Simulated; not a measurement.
# How long does CCSD(T) take for CH6FNOSi?

CH6FNOSi (SMILES C[Si](N)(O)F) has 11 atoms, and is taken here as neutral and with spin multiplicity 1. A run at the CCSD(T)/def2-TZVPP level (250 basis functions) finished in 41 s, on 4 threads of an Intel Xeon 6975P-C (Granite Rapids).

Neighbour distances include: Si–F 1.61 Å, Si–O 1.64 Å, Si–N 1.69 Å, Si–C 1.85 Å. Single points, computed with an electronic-structure code. Each one ran with 4 threads of an Intel Xeon 6975P-C (Granite Rapids).

| Method | Basis | Energy (hartree) | Correlation energy (hartree) | HOMO–LUMO gap (eV) | Dipole (D) | Wall time | Notes |
| --- | --- | --- | --- | --- | --- | --- | --- |
| LDA | def2-TZVPP (250 functions) | −558.17106 | – | 6.26 | – | 0.65 s |  |
| BLYP-D4 | def2-TZVPP (250 functions) | −561.28879 | – | 6.03 | – | 1.0 s |  |
| B97M-V | def2-TZVPP (250 functions) | −561.20110 | – | 6.81 | – | 3.4 s |  |
| r²SCAN-D4 | def2-TZVPP (250 functions) | −561.18662 | – | 7.28 | 0.70 | 1.9 s | also forces |
| BHLYP-D4 | def2-TZVPP (250 functions) | −561.22502 | – | 10.56 | – | 1.4 s |  |
| HSE06-D4 | def2-TZVPP (250 functions) | −560.91579 | – | 7.78 | – | 1.5 s |  |
| PBE0-D4 | def2-TZVPP (250 functions) | −560.93561 | – | 8.55 | – | 1.4 s |  |
| PBE-QIDH | def2-TZVPP (250 functions) | −560.81753 | – | – | – | 2.6 s | 9 frozen orbitals |
| MP2 | def2-QZVPP (478 functions) | −560.47046 | −1.08132 | – | – | 11 s | 9 frozen orbitals |
| RPA@PBE | def2-TZVPP (250 functions) | −560.88327 | −1.57419 | – | – | 2.5 s | 9 frozen orbitals |
| CCSD(T) | def2-TZVPP (250 functions) | −560.42992 | −1.06371 | – | – | 41 s | 9 frozen orbitals |

With matching settings and hardware, PBE-QIDH/def2-TZVPP took about 2.6 times as long as BLYP-D4/def2-TZVPP, RPA@PBE/def2-TZVPP about 2.5 times and CCSD(T)/def2-TZVPP about 41 times. No ratio to BLYP-D4/def2-TZVPP is drawn for r²SCAN-D4/def2-TZVPP or MP2/def2-QZVPP, since the runs differ in settings.

The CCSD(T)/def2-TZVPP run was launched with `dft run in.yaml --threads 4 --pin off --events-out ev --progress --plain --max-ram 10444MiB`.

Each time is the wall time of a single run on a host shared with other jobs, which makes it rough. The times of the program are those of a development build of December 2026. Unless noted, its times include a search for a lower state from other starts. The results hold for the settings shown, and need not be converged.
